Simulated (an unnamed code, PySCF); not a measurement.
# C4H9O at 3 levels of theory: results, times and hardware

C4H9O (SMILES CC(C)[CH+]O) has 14 atoms, and is taken here with a charge of +1 and with spin multiplicity 1.

Neighbour distances: C–O 1.26 Å, C–C 1.45 to 1.54 Å, O–H 0.98 Å, C–H 1.09 to 1.11 Å. Single points, run with the unnamed code. Each one ran with 2 threads of an AMD EPYC (Zen 3).
- r²SCAN-D4 (def2-SVP, 115 functions; no search from other starts): 5.1 s; energy −232.46158 hartree
- HF (STO-3G, 34 functions): 0.78 s; energy −228.48391 hartree

No ratio is drawn from the two times, since the runs differ in settings.

Another geometry was used too. Neighbour distances: C–O 1.26 Å, C–C 1.45 to 1.55 Å, O–H 0.98 Å, C–H 1.10 Å. Single point, run with PySCF 2.14.0 (with in-house routines). Settings: def2-TZVP (209 functions); density fitting; ωB97X-D3(BJ). Result: energy −232.96600 hartree, HOMO–LUMO gap 11.75 eV.

The r²SCAN-D4/def2-SVP run was launched with `dft run input.yaml --threads 2 --pin off --max-ram 4350MiB --events-out events.jsonl --progress --plain --runs-dir runs`.

Times are wall-clock times, each measured once on a host shared with other jobs, which makes it rough. The unnamed code was a development build of December 2026, and later builds may differ in speed. Unless noted, its times include a search for a lower state from other starts. Results belong to these settings; their convergence is not shown here.
